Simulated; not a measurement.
# Lu2LaN3: results and run times by method

The system is a crystal of composition Lu2LaN3. A run at the r²SCAN level (6 atoms, 10×10×10 k mesh) needed 44 s, on 2 threads of an Arm Neoverse V1. Every run below took under a minute.

Cell: 6 atoms, space group I4/mmm, edges of 7.839 Å, angles of 154.1°, 154.1° and 36.9°, 15.25 Å³ per atom. Single points with forces, stress and bands on a path, run with an electronic-structure code. Settings: a 10×10×10 k mesh; no spin polarisation. Hardware for each run: 2 threads of an Arm Neoverse V1.

| Method | Basis | Gap (eV) | Pressure (GPa) | Largest force (eV/Å) | Wall time |
| --- | --- | --- | --- | --- | --- |
| PBE | PAW, 420 eV | none | 1.6 | 0.121 | 20 s |
| r²SCAN | PAW, 500 eV | none | 0.0 | 0.004 | 44 s |

No ratio is drawn from the two times, since the runs differ in settings.

The r²SCAN run was launched with `dft run input.yaml --threads 2 --pin off --max-ram 3686MiB --backend cpu --events-out ev --progress --plain --runs-dir out`.

Each time is the wall time of a single run on a shared host, where other jobs can slow it. The program was a development build of December 2026, and later builds may differ in speed. The results hold for the settings shown, and need not be converged.
